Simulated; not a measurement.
# SiF2 at 2 levels of theory: results, times and hardware

The system is a crystal of composition SiF2. A relaxation of cell and atoms at the r²SCAN level (12 atoms, 4×4×4 k mesh) finished in 3.2 min, on 2 threads of an Intel Xeon Platinum 8488C (Sapphire Rapids).

Starting cell: 12 atoms, space group P4_32_12, edges of 4.755, 4.755 and 6.605 Å, angles of 90°, 12.44 Å³ per atom. Relaxation of cell and atoms, run with an electronic-structure code. Settings: plane waves to 500 eV with PAW; a 4×4×4 k mesh; no spin polarisation. r²SCAN took 3.2 min on 2 threads of an Intel Xeon Platinum 8488C (Sapphire Rapids). Result: relaxed volume 19.47 Å³/atom, gap 3.01 eV.

Starting cell: 12 atoms, space group P4_32_12, edges of 5.578, 5.578 and 9.581 Å, angles of 90°, 24.84 Å³ per atom. Relaxation of cell and atoms, computed with an electronic-structure code. Settings: plane waves to 420 eV with PAW; a 4×4×4 k mesh; no spin polarisation. PBE took 6.2 min on 2 threads of an Arm Neoverse V1. Result: relaxed volume 26.66 Å³/atom, gap 3.59 eV.

The r²SCAN run was launched with `dft run input.yaml --threads 2 --pin off --max-ram 5120MiB --backend cpu --events-out ev --progress --plain --runs-dir out`.

Times are wall-clock times, each measured once on a host shared with other jobs, which makes it rough. The program was a development build of December 2026, and later builds may differ in speed. Gaps are read on the k mesh, which can miss the band edges. Results belong to these settings; their convergence is not shown here.
